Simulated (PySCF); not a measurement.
C5H5Cl2Dy at 2 levels of theory: results, times and hardware

C5H5Cl2Dy has 13 atoms, and is taken here as neutral and with spin multiplicity 1. A run at the TPSS level (164 basis functions) took 41 s in PySCF, on 4 threads of an Intel Xeon at 2.5 GHz (Skylake/Cascade Lake), building on an earlier run. Every run below took under a minute.

Neighbour distances: Dy–Cl 2.49 Å, Dy–C 2.63 to 2.64 Å, C–C 1.41 to 1.42 Å, C–H 1.09 Å. Single points with forces, run with PySCF 2.14.0. Settings: Dy lcecp-1-SVP with ECP55, C def2-SVP, H def2-SVP, Cl def2-SVP (164 functions); density fitting; 9 f electrons in the core, outside the multiplicity; started from an earlier run. Each run used 4 threads of an Intel Xeon at 2.5 GHz (Skylake/Cascade Lake).

Method  Energy (hartree)  HOMO–LUMO gap (eV)  Dipole (D)  Wall time
BLYP    −1150.66214       3.19                3.21        30 s
TPSS    −1150.89815       3.67                3.44        41 s

No cost ratio is given, because of a start from an earlier run.

The TPSS run was launched with:
    OMP_NUM_THREADS=4 python run.py

Times are wall-clock times, each measured once on a host shared with other jobs, which makes it rough. Results belong to these settings; their convergence is not shown here.
